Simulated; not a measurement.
# La16NO24: results and run times by method

The system is a supercell of composition La16NO24 with a charge of +1 per cell. A run at the HSE06 level (41 atoms, 1×1×1 shifted k mesh) took 4.3 min, on 8 threads of an Intel Xeon at 2.5 GHz (Skylake/Cascade Lake), building on an earlier run. Every run below took under five minutes.

Cell: 41 atoms, edges of 7.881, 7.881 and 12.376 Å, angles of 90°, 90° and 120°, 16.24 Å³ per atom. Single points with forces, run with an electronic-structure code. Settings: a 1×1×1 shifted k mesh; no spin polarisation. Hardware for each run: 8 threads of an Intel Xeon at 2.5 GHz (Skylake/Cascade Lake).
- PBE (plane waves to 550 eV with PAW (an earlier set)): 20 s; gap 3.02 eV, largest force 0.013 eV/Å
- r²SCAN (plane waves to 500 eV with PAW (an earlier set)): 27 s; gap 3.39 eV, largest force 0.182 eV/Å
- HSE06 (plane waves to 420 eV with PAW (an earlier set); started from an earlier run; also populations and analysis of states): 4.3 min; gap 4.45 eV, largest force 0.683 eV/Å

No ratio to PBE is drawn for r²SCAN or HSE06, since the runs differ in settings.

The HSE06 run was launched with `dft run input.yaml --threads 8 --pin off --max-ram 19783MiB --backend cpu --events-out ev --progress --plain --runs-dir out`.

Times are wall-clock times, each measured once on a host shared with other jobs, which makes it rough. The times of the program are those of a development build of December 2026. Gaps lie between the cell's highest filled and lowest empty level on the k mesh. The 1×1×1 mesh is coarse, and a denser one would cost more. The results hold for the settings shown, and need not be converged.
